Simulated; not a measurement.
# The cost of calculations on MgZr7O15

The system is a periodic cell of composition MgZr7O15. A relaxation of cell and atoms at the r²SCAN level (23 atoms, 2×4×4 k mesh) finished in 97 s, on 8 threads of an Intel Xeon Platinum 8375C (Ice Lake). Every run below took under five minutes.

Starting cell: 23 atoms, space group P1, edges of 10.502, 5.035 and 5.063 Å, angles of 90°, 11.64 Å³ per atom. Relaxations of cell and atoms, run with an electronic-structure code. Settings: a 2×4×4 k mesh; no spin polarisation.
- PBE (plane waves to 420 eV with PAW (an earlier set)): 27 s on 8 threads of an AMD EPYC 9R45 (Zen 5); relaxed volume 12.13 Å³/atom, gap 3.56 eV
- PBEsol (plane waves to 420 eV with PAW (an earlier set)): 24 s on 8 threads of an AMD EPYC 9R45 (Zen 5); relaxed volume 11.74 Å³/atom, gap 3.49 eV
- r²SCAN (plane waves to 500 eV with PAW (an earlier set)): 97 s on 8 threads of an Intel Xeon Platinum 8375C (Ice Lake); relaxed volume 11.92 Å³/atom, gap 3.99 eV

No ratio to PBE is drawn for r²SCAN, since the runs differ in hardware and settings.

The r²SCAN run was launched with `dft run input.yaml --threads 8 --pin off --max-ram 24576MiB --backend cpu --events-out ev --progress --plain --runs-dir out`.

Times are wall-clock times, each measured once on a host shared with other jobs, which makes it rough. The program was a development build of December 2026, and later builds may differ in speed. Gaps are read on the k mesh, which can miss the band edges. Results belong to these settings; their convergence is not shown here.
